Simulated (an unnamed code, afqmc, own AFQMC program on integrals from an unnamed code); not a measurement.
# AFQMC/HF for NH3O

NH3O has 5 atoms, and is taken here as neutral and with spin multiplicity 3, which need not be its ground state.

Neighbour distances: O–H 1.07 Å, N–H 1.01 to 1.20 Å. The geometry need not be a minimum. Single points, run with the unnamed code.

| Method | Basis | Energy (hartree) | Correlation energy (hartree) | Dipole (D) | Wall time | Hardware | Notes |
| --- | --- | --- | --- | --- | --- | --- | --- |
| PBE | cc-pVDZ (43 functions) | −131.45677 | – | – | 4.8 s | 1 thread, Arm Neoverse V2 | unrestricted |
| revPBE | cc-pVDZ (43 functions) | −131.57037 | – | – | 4.5 s | 1 thread, Arm Neoverse V2 | unrestricted |
| r²SCAN | cc-pVDZ (43 functions) | −131.54395 | – | 2.76 | 14 s | 1 thread, Arm Neoverse V2 | unrestricted; also forces |
| HF | cc-pVDZ (43 functions) | −130.92441 | – | – | 0.63 s | 1 thread, Arm Neoverse V2 | unrestricted |
| B3LYP | cc-pVDZ (43 functions) | −131.60781 | – | – | 3.5 s | 1 thread, Arm Neoverse V2 | unrestricted |
| PBE0 | cc-pVDZ (43 functions) | −131.46224 | – | 2.72 | 2.8 s | 1 thread, Arm Neoverse V2 | unrestricted; also forces |
| ωB97M-V | cc-pVDZ (43 functions) | −131.54464 | – | 2.67 | 12 s | 1 thread, Arm Neoverse V2 | unrestricted; also forces |
| B2PLYP | cc-pVDZ (43 functions) | −131.48025 | – | – | 2.4 s | 1 thread, Arm Neoverse V2 | 2 frozen orbitals; unrestricted |
| MP2 | cc-pVDZ (43 functions) | −131.23604 | −0.31169 | – | 0.84 s | 1 thread, Arm Neoverse V2 | 2 frozen orbitals; unrestricted; density fitting |
| RPA@PBE | cc-pVDZ (43 functions) | −131.44218 | −0.54948 | – | 8.0 s | 1 thread, Arm Neoverse V2 | 2 frozen orbitals; unrestricted |
| SC-NEVPT2(4,4) | cc-pVDZ (43 functions) | −131.23889 | – | – | 1.6 s | 1 thread, Arm Neoverse V2 | frozen core; restricted open-shell |
| CCSD | cc-pVDZ (43 functions) | −131.26849 | −0.34408 | – | 5.5 s | 1 thread, Arm Neoverse V2 | 2 frozen orbitals; unrestricted |
| CCSD(T) | cc-pVDZ (43 functions) | −131.27528 | −0.35087 | – | 30 s | 1 thread, Arm Neoverse V2 | 2 frozen orbitals; unrestricted; also forces |
| CCSD(T) | def2-QZVPP (204 functions) | −131.45796 | −0.47804 | – | 41 s | 1 × NVIDIA H100 + 1 thread, AMD EPYC 7R13 (Zen 3) | 2 frozen orbitals; unrestricted |
| CCSDT(Q) | cc-pVDZ (43 functions) | −131.27670 | −0.35230 | – | 53 s | 1 thread, Arm Neoverse V2 | 2 frozen orbitals; unrestricted |

No ratio to PBE/cc-pVDZ is drawn for the higher levels, because of different hardware or settings or searches for a lower state. CCSDT(Q)/cc-pVDZ lies 1.42 millihartree below CCSD(T)/cc-pVDZ.

The geometry is the same as above. Single point, run with afqmc (an in-house AFQMC program). Settings: cc-pVTZ (102 functions); unrestricted; 14 correlated electrons; integrals made beforehand. AFQMC/HF (phaseless, with the HF trial state; statistical error 1.09 millihartree) result: energy −131.41187 hartree.

The AFQMC/HF/cc-pVTZ run was launched with `afqmc ham --method phaseless --trial hf --walkers 900 --populations 10 --least-time 40 --time-step 0.005 --steps-per-block 20 --equilibration-blocks 112 --max-blocks 4000 --target-error 0.0011 --factor-cut 1e-05 --start spin_pure --seed 2020 --taylor-order 6`.

Each time is the wall time of a single run on a shared host, where other jobs can slow it. Other jobs may have used the GPU too. The unnamed code was a development build of December 2026, and later builds may differ in speed. Unless noted, its times include a search for a lower state from other starts. Results belong to these settings; their convergence is not shown here.
